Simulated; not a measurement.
How long does CCSD(T) take for Si2H4O2F2?

Si2H4O2F2 (SMILES O[Si](F)(F)O[SiH3]) has 10 atoms, and is taken here as neutral and with spin multiplicity 1. A run at the CCSD(T)/def2-TZVPP level (264 basis functions) took 2.2 min, on 4 threads of an Intel Xeon Platinum 8581C (Emerald Rapids). Every run below took under five minutes.

Neighbour distances: Si–F 1.58 Å, Si–O 1.59 to 1.64 Å, Si–H 1.48 Å, O–H 0.96 Å. Single points, computed with an electronic-structure code. Each one ran with 4 threads of an Intel Xeon Platinum 8581C (Emerald Rapids).

Method        Basis                       Energy (hartree)  Correlation energy (hartree)  HOMO–LUMO gap (eV)  Dipole (D)  Wall time  Notes
LDA           def2-TZVPP (264 functions)  −927.32366        –                             6.71                –           1.1 s
BLYP-D4       def2-TZVPP (264 functions)  −931.96867        –                             6.88                –           1.8 s
B97M-V        def2-TZVPP (264 functions)  −931.73532        –                             7.54                –           4.7 s
r²SCAN-D4     def2-TZVPP (264 functions)  −931.79919        –                             7.75                0.66        3.1 s      also forces
CAM-B3LYP-D4  def2-TZVPP (264 functions)  −931.94089        –                             11.62               –           2.9 s
HSE06-D4      def2-TZVPP (264 functions)  −931.37884        –                             8.47                –           2.6 s
PBE0-D4       def2-TZVPP (264 functions)  −931.40699        –                             9.25                –           2.3 s
PBE-QIDH      def2-TZVPP (264 functions)  −931.20134        –                             –                   –           4.1 s      14 frozen orbitals
MP2           def2-QZVPP (488 functions)  −930.64755        −1.30751                      –                   –           16 s       14 frozen orbitals
RPA@PBE       def2-TZVPP (264 functions)  −931.08868        −1.86664                      –                   –           4.1 s      14 frozen orbitals
CCSD(T)       def2-TZVPP (264 functions)  −930.56656        −1.26369                      –                   –           2.2 min    14 frozen orbitals

On like hardware and at like settings, PBE-QIDH/def2-TZVPP took about 3.9 times as long as LDA/def2-TZVPP, RPA@PBE/def2-TZVPP about 3.9 times and CCSD(T)/def2-TZVPP about 130 times. No ratio to LDA/def2-TZVPP is drawn for r²SCAN-D4/def2-TZVPP or MP2/def2-QZVPP, since the runs differ in settings.

Another geometry was used too. Neighbour distances: Si–F 1.57 to 1.58 Å, Si–O 1.60 to 1.64 Å, Si–H 1.48 Å, O–H 0.96 Å. The geometry need not be a minimum. Single points, run with an electronic-structure code.

Method   Basis                       Energy (hartree)  Correlation energy (hartree)  Wall time  Hardware                                            Notes
PBE-D4   def2-TZVPP (264 functions)  −931.34474        –                             1.9 s      4 threads, AMD EPYC 7R13 (Zen 3)
MP2      def2-QZVPP (488 functions)  −930.64703        −1.30785                      7.5 s      1 × NVIDIA H100 + 4 threads, AMD EPYC 7R13 (Zen 3)  14 frozen orbitals
CCSD(T)  def2-TZVPP (264 functions)  −930.56614        −1.26412                      8.5 s      1 × NVIDIA H100 + 4 threads, AMD EPYC 7R13 (Zen 3)  14 frozen orbitals

No ratio to PBE-D4/def2-TZVPP is drawn for MP2/def2-QZVPP or CCSD(T)/def2-TZVPP, since the runs differ in hardware or settings.

Neighbour distances at the start: Si–F 1.57 to 1.58 Å, Si–O 1.60 to 1.66 Å, Si–H 1.48 Å, O–H 0.96 Å. Geometry optimisation, run with an electronic-structure code. Settings: def2-TZVP (222 functions). PBE0-D4 took 51 s on one NVIDIA H100 GPU and 4 threads of an AMD EPYC 7R13 (Zen 3). Result: energy −931.40421 hartree, dipole 2.53 D.

The CCSD(T)/def2-TZVPP (CPU) run was launched with:
    dft run in.yaml --threads 4 --pin off --events-out ev --progress --plain --max-ram 10444MiB

Times are wall-clock times, each measured once on a shared host, where other jobs can slow it. Other jobs may have used the GPU too. The program was a development build of December 2026, and later builds may differ in speed. Unless noted, its times include a search for a lower state from other starts. The results hold for the settings shown, and need not be converged.
